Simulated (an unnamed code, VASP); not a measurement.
# How long does r²SCAN take for SrPd3Se4?

The system is a crystal of composition SrPd3Se4. A relaxation of cell and atoms at the r²SCAN+rVV10 level (8 atoms, 6×6×6 k mesh) took 2.0 min in the unnamed code, on 4 threads of an Arm Neoverse V2.

Starting cell: 8 atoms, space group R-3m, edges of 11.570 Å, angles of 20°, 19.78 Å³ per atom. Relaxation of cell and atoms, run with the unnamed code. Settings: plane waves to 500 eV with PAW; a 6×6×6 k mesh; no spin polarisation. r²SCAN+rVV10 took 2.0 min on 4 threads of an Arm Neoverse V2. Result: relaxed volume 20.31 Å³/atom, no gap.

The cell is the same as at the start above. Single point with forces, stress and fields on a grid, computed with VASP 6.6.1. Settings: plane waves to 500 eV with PAW (Pd, Se, Sr_sv); a 6×6×6 k mesh; no spin polarisation; PBEsol. Result: no gap, pressure 0.2 GPa, largest force 0.020 eV/Å.

The r²SCAN+rVV10 run was launched with `dft run input.yaml --threads 4 --pin off --max-ram 4608MiB --backend cpu --events-out ev --progress --plain --runs-dir out`.

Times are wall-clock times, each measured once on a shared host, where other jobs can slow it. The times of the unnamed code are those of a development build of December 2026. Results belong to these settings; their convergence is not shown here.
